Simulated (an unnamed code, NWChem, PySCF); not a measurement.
# CH4AlCl: results and run times by method

CH4AlCl has 7 atoms, and is taken here as neutral and with spin multiplicity 1. A run at the CCSD(T)/def2-TZVPP level (171 basis functions) took 9.5 s in the unnamed code, on 4 threads of an Arm Neoverse V2.

Neighbour distances: Al–Cl 2.11 Å, Al–C 1.94 Å, Al–H 1.58 Å, C–H 1.09 Å. Single points, run with the unnamed code. Each run used 4 threads of an Arm Neoverse V2.

| Method | Basis | Energy (hartree) | Correlation energy (hartree) | HOMO–LUMO gap (eV) | Wall time | Notes |
| --- | --- | --- | --- | --- | --- | --- |
| BLYP-D4 | def2-TZVPP (171 functions) | −743.23126 | – | – | 0.90 s |  |
| PBE-D4 | def2-TZVPP (171 functions) | −742.86354 | – | – | 0.80 s |  |
| B97M-V | def2-TZVPP (171 functions) | −743.07789 | – | – | 3.2 s |  |
| r²SCAN-D4 | def2-TZVPP (171 functions) | −743.16697 | – | – | 1.6 s |  |
| B3LYP-D4 | def2-TZVPP (171 functions) | −743.30083 | – | – | 1.1 s |  |
| PBE0-D4 | def2-TZVPP (171 functions) | −742.93431 | – | 7.05 | 1.1 s |  |
| ωB97M-V | def2-TZVPP (171 functions) | −743.18135 | – | – | 3.4 s |  |
| PBE-QIDH | def2-TZVPP (171 functions) | −742.75583 | – | – | 1.8 s | 11 frozen orbitals |
| MP2 | def2-QZVPP (317 functions) | −742.23413 | −0.48484 | – | 4.4 s | 11 frozen orbitals |
| RPA@PBE | def2-TZVPP (171 functions) | −742.47382 | −0.77973 | – | 1.6 s | 11 frozen orbitals |
| CCSD(T) | def2-TZVPP (171 functions) | −742.23418 | −0.50679 | – | 9.5 s | 11 frozen orbitals |

With matching settings and hardware, PBE-QIDH/def2-TZVPP took about 0.55 times as long as B97M-V/def2-TZVPP, RPA@PBE/def2-TZVPP about 0.48 times and CCSD(T)/def2-TZVPP about 3.0 times. A ratio under one can come from fewer iterations or a quieter host. No ratio to B97M-V/def2-TZVPP is drawn for MP2/def2-QZVPP, since the runs differ in settings.

Another geometry was used too. Neighbour distances: Al–Cl 2.10 Å, Al–C 1.94 Å, Al–H 1.58 Å, C–H 1.09 to 1.10 Å. Single points, run with NWChem 7.3.0.

| Method | Basis | Energy (hartree) | Correlation energy (hartree) | HOMO–LUMO gap (eV) | Dipole (D) | Hardware | Notes |
| --- | --- | --- | --- | --- | --- | --- | --- |
| B97-D | def2-SVPD | −742.95734 | – | – | – | 1 thread, AMD EPYC 9R14 (Zen 4) |  |
| TPSS | 6-31+G* | −743.22488 | – | – | – | 1 thread, Intel Xeon Platinum 8375C (Ice Lake) |  |
| HF | 3-21G (43 functions) | −737.93768 | – | 12.72 | 3.12 | 1 thread, AMD EPYC 7R43 (Zen 3) | also forces |
| B3LYP | 6-31G* (61 functions) | −743.21551 | – | – | 2.14 | 1 thread, AMD EPYC 7R43 (Zen 3) | Cartesian functions; also forces |
| MP2 | 3-21G (43 functions) | −738.10608 | −0.16840 | – | – | 1 thread, AMD EPYC 9R14 (Zen 4) | 11 frozen orbitals |

No ratio to B97-D/def2-SVPD is drawn for TPSS/6-31+G*, B3LYP/6-31G* or MP2/3-21G, since the runs differ in hardware or settings.

Neighbour distances at the start: Al–Cl 2.23 Å, Al–C 1.97 Å, Al–H 1.56 Å, C–H 1.11 Å. Geometry optimisations, run with the unnamed code. Hardware for each run: 1 thread of an Arm Neoverse V1.

| Method | Basis | Energy (hartree) | Dipole (D) | Wall time |
| --- | --- | --- | --- | --- |
| r²SCAN | 6-31G* (61 functions) | −743.09001 | 2.23 | 17 s |
| B3LYP | def2-SVP (70 functions) | −742.99816 | 1.76 | 16 s |

No cost ratio is given, since the runs differ in settings.

Neighbour distances: Al–Cl 2.10 Å, Al–C 1.94 Å, Al–H 1.58 Å, C–H 1.09 to 1.10 Å. Single points, computed with PySCF 2.14.0.

| Method | Basis | Energy (hartree) | Correlation energy (hartree) | HOMO–LUMO gap (eV) | Dipole (D) | Hardware | Notes |
| --- | --- | --- | --- | --- | --- | --- | --- |
| PBE | 6-31+G* (70 functions) | −742.78033 | – | 4.96 | 2.09 | 1 thread, Intel Xeon at 2.7 GHz | also forces |
| HF | def2-SVP (70 functions) | −741.44075 | – | 13.06 | 1.92 | 1 thread, Intel Xeon at 2.7 GHz | also forces |
| PBE0 | def2-SVP (70 functions) | −742.64170 | – | 7.09 | 1.83 | 1 thread, Intel Xeon at 2.7 GHz | also forces |
| CCSD(T) | ANO-RCC-VDZP (70 functions) | −743.98836 | −0.40472 | – | – | 1 thread, Arm Neoverse V2 | 11 frozen orbitals; sfX2C |

The CCSD(T)/def2-TZVPP run was launched with `dft run in.yaml --threads 4 --pin off --events-out ev --progress --plain --max-ram 9574MiB`.

Each time is the wall time of a single run on a host shared with other jobs, which makes it rough. The times of the unnamed code are those of a development build of December 2026. Unless noted, its times include a search for a lower state from other starts. The results hold for the settings shown, and need not be converged.
